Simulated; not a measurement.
# How long does CCSDT(Q) take for C2HGe?

C2HGe has 4 atoms, and is taken here as neutral and with spin multiplicity 4, which need not be its ground state. A run at the CCSDT(Q)/cc-pVDZ level (60 basis functions) took 83 s, on 1 thread of an Arm Neoverse V2. Every run below took under five minutes.

Neighbour distances: Ge–C 1.97 to 2.00 Å, C–C 1.29 Å, C–H 1.08 Å. Single points, computed with an electronic-structure code. Settings: cc-pVDZ (60 functions); unrestricted. Each one ran with 1 thread of an Arm Neoverse V2.

| Method | Energy (hartree) | Correlation energy (hartree) | Dipole (D) | Wall time | Notes |
| --- | --- | --- | --- | --- | --- |
| PBE | −2153.12979 | – | – | 5.5 s |  |
| revPBE | −2153.37077 | – | – | 5.5 s |  |
| r²SCAN | −2153.48796 | – | 1.99 | 6.5 s | also forces |
| HF | −2151.44307 | – | – | 4.1 s |  |
| B3LYP | −2153.58213 | – | – | 3.0 s |  |
| PBE0 | −2153.18492 | – | 2.01 | 3.2 s | also forces |
| ωB97X-V | −2153.31203 | – | – | 11 s |  |
| B2PLYP | −2153.04092 | – | – | 6.5 s | 16 frozen orbitals |
| RPA@PBE | −2151.90262 | −0.49938 | – | 7.0 s | 16 frozen orbitals |
| CCSD | −2151.75930 | −0.31623 | – | 21 s | 16 frozen orbitals |
| CCSD(T) | −2151.77637 | −0.33329 | – | 27 s | 16 frozen orbitals; also forces |
| CCSDT(Q) | −2151.77919 | −0.33611 | – | 83 s | 16 frozen orbitals |

No ratio to PBE is drawn for the higher levels, because of different settings or searches for a lower state. CCSDT(Q) lies 2.82 millihartree below CCSD(T). A busy host probably lengthened the run of HF.

The CCSDT(Q) run was launched with `dft run in.yaml --threads 1 --pin off --events-out ev --progress --plain --max-ram 2393MiB`.

Each time is the wall time of a single run on a host shared with other jobs, which makes it rough. The times of the program are those of a development build of December 2026. Unless noted, its times include a search for a lower state from other starts. Results belong to these settings; their convergence is not shown here.
